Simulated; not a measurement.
# C3H8BFGe: results and run times by method

C3H8BFGe (SMILES F[B]([GeH3])C1CC1) has 14 atoms, and is taken here as neutral and with spin multiplicity 1. A run at the CCSD(T)/def2-SVP level (142 basis functions) took 9.6 s, on 4 threads of an AMD EPYC 9R45 (Zen 5). Every run below took under ten seconds.

Neighbour distances include: B–Ge 2.10 Å, B–F 1.34 Å, C–C 1.48 to 1.53 Å, B–C 1.54 Å. Single points, run with an electronic-structure code. Each one ran with 4 threads of an AMD EPYC 9R45 (Zen 5).

| Method | Basis | Energy (hartree) | Correlation energy (hartree) | Wall time | Notes |
| --- | --- | --- | --- | --- | --- |
| MP2 | def2-TZVPP (315 functions) | −2318.97830 | −1.11299 | 3.6 s | 14 frozen orbitals |
| CCSD(T) | def2-SVP (142 functions) | −2318.31774 | −0.99459 | 9.6 s | 14 frozen orbitals |

No ratio is drawn from the two times, since the runs differ in settings.

Another geometry was used too. Neighbour distances include: B–Ge 2.03 Å, B–F 1.32 Å, C–C 1.48 to 1.52 Å, B–C 1.54 Å. Single point, computed with an electronic-structure code. Settings: def2-SVP (142 functions); no search from other starts. r²SCAN-D4 took 0.82 s on 4 threads of an AMD EPYC 9R45 (Zen 5). Result: energy −2320.26325 hartree.

The CCSD(T)/def2-SVP run was launched with `dft run input.yaml --threads 4 --pin off --max-ram 7830MiB --events-out events.jsonl --progress --plain --runs-dir runs`.

Each time is the wall time of a single run on a host shared with other jobs, which makes it rough. The times of the program are those of a development build of December 2026. Unless noted, its times include a search for a lower state from other starts. Results belong to these settings; their convergence is not shown here.
